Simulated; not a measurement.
# C2OS at 3 levels of theory: results, times and hardware

C2OS (SMILES S=C1[C]O1) has 4 atoms, and is taken here as neutral and with spin multiplicity 1. A run at the CCSD(T)/def2-TZVPP level (135 basis functions) needed 17 s, on 1 thread of an Intel Xeon Platinum 8488C (Sapphire Rapids).

Neighbour distances: C–S 1.58 Å, C–O 1.32 to 1.40 Å, C–C 1.42 Å. Single points, computed with an electronic-structure code. Each run used 1 thread of an Arm Neoverse V1.
- r²SCAN-D4 (def2-SVP, 60 functions; no search from other starts): 1.6 s; energy −549.10952 hartree, HOMO–LUMO gap 1.59 eV
- HF (STO-3G, 24 functions): 0.12 s; energy −541.63734 hartree

No cost ratio is given, since the runs differ in settings.

Another geometry was used too. Neighbour distances: C–S 1.59 Å, C–O 1.35 to 1.40 Å, C–C 1.44 Å. Single point, computed with an electronic-structure code. Settings: def2-TZVPP (135 functions). CCSD(T) (8 frozen orbitals) took 17 s on 1 thread of an Intel Xeon Platinum 8488C (Sapphire Rapids). Result: energy −548.76749 hartree, correlation energy −0.73622 hartree.

The CCSD(T)/def2-TZVPP run was launched with `dft run input.yaml --threads 1 --pin off --max-ram 2610MiB --events-out events.jsonl --progress --plain --runs-dir runs`.

Times are wall-clock times, each measured once on a shared host, where other jobs can slow it. The times of the program are those of a development build of December 2026. Unless noted, its times include a search for a lower state from other starts. The results hold for the settings shown, and need not be converged.
